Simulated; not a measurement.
# The cost of calculations on B2BiN

The system is a crystal of composition B2BiN. A run at the HSE06 level (4 atoms, 4×4×4 k mesh) needed 12 s, on 4 threads of an Arm Neoverse V1. Every run below took under five minutes.

Cell: 4 atoms, space group R3m, edges of 5.820 Å, angles of 33.6°, 13.43 Å³ per atom. Single points, computed with an electronic-structure code. Settings: no spin polarisation. Each run used 4 threads of an Arm Neoverse V1.

| Method | Basis | k mesh | Gap (eV) | Pressure (GPa) | Largest force (eV/Å) | Wall time | Notes |
| --- | --- | --- | --- | --- | --- | --- | --- |
| PBE | PAW, 420 eV | 6×6×6 | none | 1.7 | 0.388 | 1.1 s | also forces and stress |
| r²SCAN | PAW, 500 eV | 6×6×6 | none | – | – | 1.8 min | also fields on a grid and optical spectra |
| HSE06 | PAW, 420 eV | 4×4×4 | none | −3.9 | 0.550 | 12 s | also forces and stress |

No ratio to PBE is drawn for r²SCAN or HSE06, since the runs differ in settings.

The HSE06 run was launched with `dft run input.yaml --threads 4 --pin off --max-ram 3686MiB --backend cpu --events-out ev --progress --plain --runs-dir out`.

Times are wall-clock times, each measured once on a shared host, where other jobs can slow it. The program was a development build of December 2026, and later builds may differ in speed. The 4×4×4 mesh is coarse, and a denser one would cost more. Results belong to these settings; their convergence is not shown here.
